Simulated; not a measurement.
# LiAg2: results and run times by method

The system is a crystal of composition LiAg2. A relaxation of cell and atoms at the r²SCAN level (6 atoms, 8×8×8 k mesh) took 68 s, on 1 thread of an Arm Neoverse V1. Every run below took under five minutes.

Starting cell: 6 atoms, space group Fd-3m, edges of 5.472 Å, angles of 60°, 19.31 Å³ per atom. Relaxation of cell and atoms, run with an electronic-structure code. Further output: fields on a grid. Settings: plane waves to 500 eV with PAW; an 8×8×8 k mesh; no spin polarisation. r²SCAN took 68 s on 1 thread of an Arm Neoverse V1. Result: relaxed volume 19.23 Å³/atom, no gap.

Starting cell: 6 atoms, space group Fd-3m, edges of 5.423 Å, angles of 60°, 18.79 Å³ per atom. Relaxation of cell and atoms, run with an electronic-structure code. Further output: fields on a grid. Settings: plane waves to 420 eV with PAW; an 8×8×8 k mesh; no spin polarisation. PBEsol took 25 s on 1 thread of an Arm Neoverse V2. Result: relaxed volume 18.71 Å³/atom, no gap.

The r²SCAN run was launched with `dft run input.yaml --threads 1 --pin off --max-ram 2560MiB --backend cpu --events-out ev --progress --plain --runs-dir out`.

Times are wall-clock times, each measured once on a host shared with other jobs, which makes it rough. The times of the program are those of a development build of December 2026. The results hold for the settings shown, and need not be converged.
